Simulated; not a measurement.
# SnNH3Cl at 4 levels of theory: results, times and hardware

SnNH3Cl has 6 atoms, and is taken here as neutral and with spin multiplicity 2. A run at the MP2/def2-TZVP level (136 basis functions) took 8.1 s, on 1 thread of an Arm Neoverse V1. Every run below took under a minute.

Neighbour distances: Sn–Cl 2.41 Å, Sn–N 2.08 Å, Sn–H 1.77 Å, N–H 1.02 Å. Single points, computed with an electronic-structure code. Settings: def2-TZVP (136 functions); unrestricted; core potential. Each run used 1 thread of an Arm Neoverse V1.
- PBE: 6.6 s; energy −730.86128 hartree
- HF: 7.2 s; energy −729.11028 hartree
- B3LYP: 9.9 s; energy −731.21034 hartree
- MP2 (10 frozen orbitals): 8.1 s; energy −729.80965 hartree, correlation energy −0.69936 hartree

No ratio to PBE is drawn for B3LYP or MP2, because of searches for a lower state.

The MP2 run was launched with `dft run input.yaml --threads 1 --pin off --max-ram 3480MiB --events-out events.jsonl --progress --plain --runs-dir runs`.

Times are wall-clock times, each measured once on a shared host, where other jobs can slow it. The times of the program are those of a development build of December 2026. Unless noted, its times include a search for a lower state from other starts. Results belong to these settings; their convergence is not shown here.
